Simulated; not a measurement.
# C5H12B2: results and run times by method

C5H12B2 (SMILES BC1BCC(C)C1) has 19 atoms, and is taken here as neutral and with spin multiplicity 1. A run at the CCSD(T)/def2-SVP level (158 basis functions) took 45 s, on 4 threads of an Arm Neoverse V1.

Neighbour distances: C–C 1.52 to 1.54 Å, B–C 1.53 to 1.59 Å, C–H 1.10 to 1.12 Å, B–H 1.21 Å. Single points, run with an electronic-structure code. Hardware for each run: 4 threads of an Arm Neoverse V1.

| Method | Basis | Energy (hartree) | Correlation energy (hartree) | Wall time | Notes |
| --- | --- | --- | --- | --- | --- |
| MP2 | def2-TZVPP (385 functions) | −246.82124 | −1.06001 | 13 s | 7 frozen orbitals |
| CCSD(T) | def2-SVP (158 functions) | −246.48889 | −0.98804 | 45 s | 7 frozen orbitals |

No cost ratio is given, since the runs differ in settings.

Another geometry was used too. Neighbour distances: C–C 1.53 to 1.54 Å, B–C 1.56 to 1.58 Å, C–H 1.09 to 1.10 Å, B–H 1.17 Å. Single point, computed with an electronic-structure code. Settings: def2-SVP (158 functions); no search from other starts. r²SCAN-D4 took 2.5 s on 4 threads of an Arm Neoverse V1. Result: energy −247.08352 hartree.

The CCSD(T)/def2-SVP run was launched with `dft run input.yaml --threads 4 --pin off --max-ram 7830MiB --events-out events.jsonl --progress --plain --runs-dir runs`.

Times are wall-clock times, each measured once on a shared host, where other jobs can slow it. The program was a development build of December 2026, and later builds may differ in speed. Unless noted, its times include a search for a lower state from other starts. Results belong to these settings; their convergence is not shown here.
